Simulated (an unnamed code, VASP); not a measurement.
# RbRhI4: PBEsol and r²SCAN

The system is a crystal of composition RbRhI4. A relaxation of cell and atoms at the r²SCAN+rVV10 level (6 atoms, 6×6×4 k mesh) took 63 min in VASP, with 4 MPI ranks on an Intel Xeon Platinum 8488C (Sapphire Rapids).

Starting cell: 6 atoms, space group P4/mmm, edges of 4.913, 4.913 and 8.780 Å, angles of 90°, 35.31 Å³ per atom. Relaxation of cell and atoms, computed with VASP 6.6.1. Settings: plane waves to 550 eV with PAW (I, Rb_sv, Rh_pv); a 6×6×4 k mesh; no spin polarisation. r²SCAN+rVV10 took 63 min with 4 MPI ranks on an Intel Xeon Platinum 8488C (Sapphire Rapids). Result: relaxed volume 36.69 Å³/atom, no gap.

The time of r²SCAN+rVV10 includes a first relaxation with PBE, which took 10 min. A busy host probably lengthened the run of r²SCAN+rVV10.

Starting cell: 6 atoms, space group P4/mmm, edges of 5.693, 5.693 and 8.193 Å, angles of 90°, 44.27 Å³ per atom. Relaxation of cell and atoms, computed with the unnamed code. Further output: fields on a grid. Settings: plane waves to 420 eV with PAW; a 4×4×4 k mesh; no spin polarisation; PBEsol. Result: relaxed volume 35.31 Å³/atom, no gap.

Each step of the r²SCAN+rVV10 run was launched with `mpirun -np 4 vasp_std > vasp.out`.

Times are wall-clock times, each measured once on a shared host, where other jobs can slow it. The unnamed code was a development build of December 2026. Results belong to these settings; their convergence is not shown here.
